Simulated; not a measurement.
# The cost of calculations on AlSiHS

AlSiHS has 4 atoms, and is taken here as neutral and with spin multiplicity 1. A run at the CCSDT(Q)/cc-pVDZ level (59 basis functions) took 57 s, on 1 thread of an Arm Neoverse V1. Every run below took under five minutes.

Neighbour distances: Al–S 2.20 Å, Al–Si 2.35 Å, S–H 1.35 Å. Single points, run with an electronic-structure code. Settings: cc-pVDZ (59 functions). Each run used 1 thread of an Arm Neoverse V1.

| Method | Energy (hartree) | Correlation energy (hartree) | Dipole (D) | Wall time | Notes |
| --- | --- | --- | --- | --- | --- |
| PBE | −930.21456 | – | – | 14 s | unrestricted |
| r²SCAN | −930.58813 | – | 1.74 | 2.2 min | unrestricted; also forces |
| HF | −928.93193 | – | – | 7.5 s | unrestricted |
| B3LYP | −930.72117 | – | – | 15 s | unrestricted |
| CAM-B3LYP | −930.67266 | – | – | 18 s | unrestricted |
| PBE0 | −930.29526 | – | 1.69 | 27 s | unrestricted; also forces |
| PBE-QIDH | −929.99991 | – | – | 38 s | 15 frozen orbitals; unrestricted |
| RPA@PBE | −929.36542 | −0.45890 | – | 23 s | 15 frozen orbitals; unrestricted |
| MRCISD+Q(8,8) | −929.21256 | – | – | 29 s | frozen core |
| CCSD(T) | −929.21504 | −0.31493 | – | 2.2 s | 15 frozen orbitals; unrestricted; no search from other starts |
| CCSDT(Q) | −929.21960 | −0.31949 | – | 57 s | 15 frozen orbitals |

At the same numerical settings on the same kind of machine, CCSDT(Q) took about 2.0 times as long as MRCISD+Q(8,8). No ratio to MRCISD+Q(8,8) is drawn for CCSD(T), since the runs differ in settings. ⟨S²⟩ of the unrestricted determinant reaches 1.02, against 0.00 for a pure spin state.

The CCSDT(Q) run was launched with `dft run in.yaml --threads 1 --pin off --events-out ev --progress --plain --max-ram 2393MiB`.

Each time is the wall time of a single run on a shared host, where other jobs can slow it. The program was a development build of December 2026, and later builds may differ in speed. Unless noted, its times include a search for a lower state from other starts. The results hold for the settings shown, and need not be converged.
